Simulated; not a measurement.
# How long does RPA@PBE take for SiPN?

SiPN has 3 atoms, and is taken here as neutral and with spin multiplicity 1. A run at the RPA@PBE/cc-pVDZ level (50 basis functions) took 17 s, on 1 thread of an Arm Neoverse V2.

Neighbour distances: Si–P 2.06 Å, Si–N 1.61 Å. Single points, computed with an electronic-structure code. Settings: cc-pVDZ (50 functions); unrestricted. Each run used 1 thread of an Arm Neoverse V2.

| Method | Energy (hartree) | Correlation energy (hartree) | Wall time | Notes |
| --- | --- | --- | --- | --- |
| LDA | −682.58842 | – | 6.5 s |  |
| PBE | −685.09090 | – | 14 s |  |
| r²SCAN | −685.36737 | – | 26 s |  |
| HF | −683.97869 | – | 6.0 s |  |
| B3LYP | −685.47649 | – | 11 s |  |
| PBE0 | −685.12516 | – | 14 s |  |
| ωB97M-V | −685.37938 | – | 32 s |  |
| B2PLYP | −685.13408 | – | 13 s | 11 frozen orbitals |
| RPA@PBE | −684.50133 | −0.59415 | 17 s | 11 frozen orbitals |

No ratio to PBE is drawn for the higher levels, because of searches for a lower state. ⟨S²⟩ of the unrestricted determinant reaches 1.24, against 0.00 for a pure spin state.

The RPA@PBE run was launched with `dft run in.yaml --threads 1 --pin off --events-out ev --progress --plain --max-ram 2393MiB`.

Times are wall-clock times, each measured once on a shared host, where other jobs can slow it. The program was a development build of December 2026, and later builds may differ in speed. Unless noted, its times include a search for a lower state from other starts. Results belong to these settings; their convergence is not shown here.
